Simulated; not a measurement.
# KSiPHS at 2 levels of theory: results, times and hardware

KSiPHS has 5 atoms, and is taken here as neutral and with spin multiplicity 2. A run at the r²SCAN-D4/def2-SVP level (83 basis functions) finished in 17 s, on 1 thread of an Intel Xeon at 2.5 GHz (Skylake/Cascade Lake). Every run below took under a minute.

Neighbour distances include: K–S 2.88 Å, K–P 3.81 Å, K–Si 3.14 Å, P–S 1.99 Å. Single points, run with an electronic-structure code. Settings: unrestricted. Hardware for each run: 1 thread of an Intel Xeon at 2.5 GHz (Skylake/Cascade Lake).
- r²SCAN-D4 (def2-SVP, 83 functions; no search from other starts): 17 s; energy −1629.06811 hartree
- HF (STO-3G, 41 functions): 20 s; energy −1609.32604 hartree

No ratio is drawn from the two times, since the runs differ in settings. ⟨S²⟩ of the unrestricted determinant reaches 1.19, against 0.75 for a pure spin state. A busy host probably lengthened the run of HF/STO-3G.

The r²SCAN-D4/def2-SVP run was launched with `dft run input.yaml --threads 1 --pin off --max-ram 2610MiB --events-out events.jsonl --progress --plain --runs-dir runs`.

Each time is the wall time of a single run on a shared host, where other jobs can slow it. The times of the program are those of a development build of December 2026. Unless noted, its times include a search for a lower state from other starts. The results hold for the settings shown, and need not be converged.
